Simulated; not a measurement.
# Timings for C4HO: HF and r²SCAN

C4HO (SMILES O=C1C2=[C-]C12) has 6 atoms, and is taken here with a charge of −1 and with spin multiplicity 1. A run at the r²SCAN-D4/def2-SVPD level (111 basis functions) finished in 1.7 s, on 2 threads of an Arm Neoverse V1. Every run below took under ten seconds.

Neighbour distances: C–O 1.23 Å, C–C 1.43 to 1.79 Å, C–H 1.09 Å. Single points, run with an electronic-structure code. Hardware for each run: 2 threads of an Arm Neoverse V1.
- r²SCAN-D4 (def2-SVPD, 111 functions; no search from other starts): 1.7 s; energy −227.80590 hartree
- HF (STO-3G, 26 functions): 0.10 s; energy −223.63943 hartree

No ratio is drawn from the two times, since the runs differ in settings.

The r²SCAN-D4/def2-SVPD run was launched with `dft run input.yaml --threads 2 --pin off --max-ram 4350MiB --events-out events.jsonl --progress --plain --runs-dir runs`.

Each time is the wall time of a single run on a host shared with other jobs, which makes it rough. The times of the program are those of a development build of December 2026. Unless noted, its times include a search for a lower state from other starts. Results belong to these settings; their convergence is not shown here.
